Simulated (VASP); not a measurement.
# Timings for LiGd: PBE and r²SCAN

The system is a crystal of composition LiGd. A run at the r²SCAN level (2 atoms, 6×6×6 k mesh) took 92 s in VASP, with 1 MPI rank on an Intel Xeon 6975P-C (Granite Rapids). Every run below took under ten minutes.

Cell: 2 atoms, space group Pm-3m, edges of 3.750 Å, angles of 90°, 26.37 Å³ per atom. Single point with populations and fields on a grid, run with VASP 6.6.1. Settings: plane waves to 520 eV with PAW (Gd, Li_sv); a 16×16×16 k mesh; spin-polarised. PBE took 8.3 min with 1 MPI rank on an AMD EPYC 9R45 (Zen 5). Result: no gap, net moment 7.73 μB.

Another cell: 2 atoms, space group Pm-3m, edges of 3.773 Å, angles of 90°, 26.85 Å³ per atom. Single point with populations, computed with VASP 6.6.1. Settings: plane waves to 520 eV with PAW (Gd, Li_sv); a 6×6×6 k mesh; spin-polarised. r²SCAN took 92 s with 1 MPI rank on an Intel Xeon 6975P-C (Granite Rapids). Result: no gap, net moment 8.74 μB.

The time of r²SCAN includes a first step with PBE, which took 26 s.

Each step of the r²SCAN run was launched with `mpirun -np 1 vasp_std > vasp.out`.

Each time is the wall time of a single run on a shared host, where other jobs can slow it. Results belong to these settings; their convergence is not shown here.
